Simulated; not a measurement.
# C3H7B2F2N at 2 levels of theory: results, times and hardware

C3H7B2F2N (SMILES [BH3-][N+]#CC(C)B(F)F) has 15 atoms, and is taken here as neutral and with spin multiplicity 1. A run at the r²SCAN-D4/def2-SVP level (147 basis functions) finished in 1.6 s, on 4 threads of an Arm Neoverse V2. Every run below took under ten seconds.

Neighbour distances include: B–F 1.31 Å, C–N 1.15 Å, C–C 1.44 to 1.55 Å, B–N 1.46 Å. Single points, computed with an electronic-structure code. Each run used 4 threads of an Arm Neoverse V2.
- r²SCAN-D4 (def2-SVP, 147 functions; no search from other starts): 1.6 s; energy −422.22630 hartree
- HF (STO-3G, 47 functions): 0.16 s; energy −414.95303 hartree

No ratio is drawn from the two times, since the runs differ in settings.

The r²SCAN-D4/def2-SVP run was launched with `dft run input.yaml --threads 4 --pin off --max-ram 7830MiB --events-out events.jsonl --progress --plain --runs-dir runs`.

Times are wall-clock times, each measured once on a host shared with other jobs, which makes it rough. The program was a development build of December 2026, and later builds may differ in speed. Unless noted, its times include a search for a lower state from other starts. Results belong to these settings; their convergence is not shown here.
